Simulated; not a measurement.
# Timings for GeH3OF3: r²SCAN and PBE0

GeH3OF3 has 8 atoms, and is taken here as neutral and with spin multiplicity 1. A geometry optimisation at the PBE0-D4/def2-SVP level (103 basis functions) needed 23 s, on 2 threads of an Arm Neoverse V1.

Neighbour distances at the start: Ge–F 1.70 to 1.72 Å, Ge–H 1.51 Å, O–H 0.97 to 0.98 Å. No bond of normal length joins GeHF3 and H2O, which come within 2.12 Å. Geometry optimisation, run with an electronic-structure code. Settings: def2-SVP (103 functions). PBE0-D4 took 23 s on 2 threads of an Arm Neoverse V1. Result: energy −2452.49480 hartree, dipole 3.53 D.

Neighbour distances at the start: Ge–F 1.71 to 1.72 Å, Ge–H 1.54 Å, O–H 0.97 to 0.98 Å. No bond of normal length joins GeHF3 and H2O, which come within 1.87 Å. Geometry optimisation, run with an electronic-structure code. Settings: def2-SVP (103 functions). r²SCAN-D4 took 14 s on 4 threads of an Intel Xeon Platinum 8488C (Sapphire Rapids). Result: energy −2452.95298 hartree, dipole 3.56 D.

The PBE0-D4 run was launched with `dft run input.yaml --threads 2 --pin off --max-ram 3072MiB --backend cpu --events-out ev --progress --plain --runs-dir out`.

Each time is the wall time of a single run on a shared host, where other jobs can slow it. The program was a development build of December 2026, and later builds may differ in speed. Unless noted, its times include a search for a lower state from other starts. Results belong to these settings; their convergence is not shown here.
